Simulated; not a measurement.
# The cost of calculations on LiAlSiH5S

LiAlSiH5S has 9 atoms, and is taken here with a charge of +1 and with spin multiplicity 1. A run at the CCSD(T)/def2-TZVPP level (215 basis functions) finished in 56 s, on 2 threads of an Arm Neoverse V1.

Neighbour distances include: Si–S 2.13 Å, Al–S 2.28 Å, Al–Si 2.68 Å, Li–S 2.41 Å. Single points, computed with an electronic-structure code. Settings: def2-TZVPP (215 functions). Each one ran with 2 threads of an Arm Neoverse V1.

| Method | Energy (hartree) | Correlation energy (hartree) | HOMO–LUMO gap (eV) | Wall time | Notes |
| --- | --- | --- | --- | --- | --- |
| PBE-D4 | −940.04027 | – | – | 3.3 s |  |
| r²SCAN-D4 | −940.44437 | – | – | 7.0 s |  |
| B3LYP-D4 | −940.61052 | – | – | 4.4 s |  |
| PBE0-D4 | −940.13576 | – | 7.04 | 4.9 s |  |
| ωB97M-V | −940.44728 | – | – | 15 s |  |
| CCSD(T) | −939.15201 | −0.49589 | – | 56 s | 15 frozen orbitals |

At the same numerical settings on the same kind of machine, r²SCAN-D4 took about 2.2 times as long as PBE-D4, ωB97M-V about 4.5 times and CCSD(T) about 17 times.

The CCSD(T) run was launched with `dft run in.yaml --threads 2 --pin off --events-out ev --progress --plain --max-ram 4352MiB`.

Times are wall-clock times, each measured once on a host shared with other jobs, which makes it rough. The times of the program are those of a development build of December 2026. Unless noted, its times include a search for a lower state from other starts. The results hold for the settings shown, and need not be converged.
